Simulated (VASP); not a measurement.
# B7SiCP7: results and run times by method

The system is an interface cell of composition B7SiCP7. A run at the HSE06 level (16 atoms, 4×3×1 k mesh) needed 15 min in VASP, with 1 MPI rank on an AMD EPYC (Zen 5).

Cell: 16 atoms, edges of 3.081, 4.357 and 12.923 Å, angles of 90°. Single points with forces and stress, computed with VASP 6.6.1. Settings: plane waves to 520 eV with PAW (B, C, P, Si); no spin polarisation.
- PBEsol (6×4×2 mesh): 3.5 min with 1 MPI rank on an Intel Xeon (Emerald Rapids); gap 0.27 eV, largest force 0.020 eV/Å
- HSE06 (4×3×1 mesh; PRECFOCK = Fast): 15 min with 1 MPI rank on an AMD EPYC (Zen 5); gap 1.13 eV, largest force 0.213 eV/Å

No ratio is drawn from the two times, since the runs differ in hardware and settings. The time of HSE06 includes a first step with PBE, which took 39 s.

Each step of the HSE06 run was launched with `mpirun -np 1 vasp_std > vasp.out`.

Each time is the wall time of a single run on a host shared with other jobs, which makes it rough. Gaps lie between the cell's highest filled and lowest empty level on the k mesh. The results hold for the settings shown, and need not be converged.
